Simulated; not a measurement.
C2H7NOSi2 at 3 levels of theory: results, times and hardware

C2H7NOSi2 (SMILES C#C[SiH2]N[SiH2]O) has 13 atoms, and is taken here as neutral and with spin multiplicity 1. A run at the CCSD(T)/def2-SVP level (127 basis functions) finished in 33 s, on 2 threads of an Intel Xeon at 2.5 GHz (Skylake/Cascade Lake). Every run below took under a minute.

Neighbour distances include: Si–O 1.66 Å, Si–N 1.74 Å, Si–C 1.85 Å, C–C 1.22 Å. Single points, run with an electronic-structure code. Hardware for each run: 2 threads of an Intel Xeon at 2.5 GHz (Skylake/Cascade Lake).

Method   Basis                       Energy (hartree)  Correlation energy (hartree)  Wall time  Notes
MP2      def2-TZVPP (306 functions)  −788.15633        −0.99646                      29 s       14 frozen orbitals
CCSD(T)  def2-SVP (127 functions)    −787.56988        −0.87809                      33 s       14 frozen orbitals

No cost ratio is given, since the runs differ in settings.

Another geometry was used too. Neighbour distances include: Si–O 1.63 Å, Si–N 1.73 Å, Si–C 1.86 Å, C–C 1.20 Å. Single point, computed with an electronic-structure code. Settings: def2-SVP (127 functions); no search from other starts. r²SCAN-D4 took 7.3 s on 2 threads of an Intel Xeon at 2.5 GHz (Skylake/Cascade Lake). Result: energy −788.89416 hartree, HOMO–LUMO gap 5.75 eV.

The CCSD(T)/def2-SVP run was launched with:
    dft run input.yaml --threads 2 --pin off --max-ram 5220MiB --events-out events.jsonl --progress --plain --runs-dir runs

Times are wall-clock times, each measured once on a host shared with other jobs, which makes it rough. The times of the program are those of a development build of December 2026. Unless noted, its times include a search for a lower state from other starts. The results hold for the settings shown, and need not be converged.
